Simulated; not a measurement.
# What PBE and HSE06 cost for Cr2O3

The system is a crystal of composition Cr2O3. A relaxation of cell and atoms at the HSE06 level (10 atoms, 3×3×3 k mesh) needed 96 s, on 8 threads of an Intel Xeon 6975P-C (Granite Rapids). Every run below took under five minutes.

Starting cell: 10 atoms, space group R-3c, edges of 5.359 Å, angles of 55.1°, 9.64 Å³ per atom. Relaxations of cell and atoms, computed with an electronic-structure code. Further output: populations and fields on a grid. Settings: spin-polarised.
- PBE+U (plane waves to 420 eV with PAW; 5×5×5 mesh; U = 3 eV on Cr): 30 s on 8 threads of an Intel Xeon Platinum 8488C (Sapphire Rapids); relaxed volume 10.04 Å³/atom, gap 2.80 eV
- r²SCAN (plane waves to 500 eV with PAW; 5×5×5 mesh): 50 s on 8 threads of an Intel Xeon at 2.7 GHz; relaxed volume 9.63 Å³/atom, gap 2.59 eV
- HSE06 (plane waves to 420 eV with PAW; 3×3×3 mesh): 96 s on 8 threads of an Intel Xeon 6975P-C (Granite Rapids); relaxed volume 9.61 Å³/atom, gap 4.57 eV

No ratio to PBE+U is drawn for r²SCAN or HSE06, since the runs differ in hardware and settings.

The HSE06 run was launched with `dft run input.yaml --threads 8 --pin off --max-ram 20480MiB --backend cpu --events-out ev --progress --plain --runs-dir out`.

Times are wall-clock times, each measured once on a host shared with other jobs, which makes it rough. The times of the program are those of a development build of December 2026. With spin, its times can include a search for a lower state. Gaps are read on the k mesh, which can miss the band edges. Some runs may not have reached the lowest state. Results belong to these settings; their convergence is not shown here.
